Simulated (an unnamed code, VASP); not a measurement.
# What PBE and HSE06 cost for Al15GeO24

The system is a supercell of composition Al15GeO24. A run at the HSE06 level (40 atoms, 1×1×1 shifted k mesh) took 26 s in the unnamed code, on one NVIDIA H100 GPU and 2 threads of an AMD EPYC 7R13 (Zen 3), building on an earlier run.

Cell: 40 atoms, edges of 5.181, 10.361 and 10.361 Å, angles of 55.3°, 8.76 Å³ per atom. Single points with forces, run with the unnamed code. Settings: a 1×1×1 shifted k mesh; spin-polarised; total moment held. Each run used one NVIDIA H100 GPU and 2 threads of an AMD EPYC 7R13 (Zen 3).
- PBE (plane waves to 550 eV with PAW (an earlier set)): 3.6 s; gap 0.48 eV, largest force 0.008 eV/Å, net moment 1.00 μB
- r²SCAN (plane waves to 500 eV with PAW (an earlier set)): 3.9 s; gap 0.91 eV, largest force 0.110 eV/Å, net moment 1.00 μB
- HSE06 (plane waves to 420 eV with PAW (an earlier set); started from an earlier run; also populations, field gradients and analysis of states): 26 s; gap 1.76 eV, largest force 0.171 eV/Å, net moment 1.00 μB

No ratio to PBE is drawn for r²SCAN or HSE06, since the runs differ in settings. At one k point in this cell, the results of HSE06 may be off.

The cell is the same as above. Single points with forces, stress and populations, run with VASP 6.6.1. Settings: plane waves to 520 eV with PAW (Al, Ge_d, O); a 1×1×1 shifted k mesh; spin-polarised; total moment held.
- PBE: pressure 4.8 GPa, largest force 0.018 eV/Å, net moment 1.00 μB
- r²SCAN: pressure −2.9 GPa, largest force 0.069 eV/Å, net moment 1.00 μB
- HSE06 (PRECFOCK = Fast; also field gradients): pressure −3.5 GPa, largest force 0.179 eV/Å, net moment 1.00 μB

Each step of the HSE06 (VASP) run was launched with `mpirun -np 1 vasp_std > vasp.out`.

Each time is the wall time of a single run on a shared host, where other jobs can slow it. Other jobs may have used the GPU too. The unnamed code was a development build of December 2026, and later builds may differ in speed. With spin, its times can include a search for a lower state. Gaps lie between the cell's highest filled and lowest empty level on the k mesh. The 1×1×1 mesh is coarse, and a denser one would cost more. The results hold for the settings shown, and need not be converged.
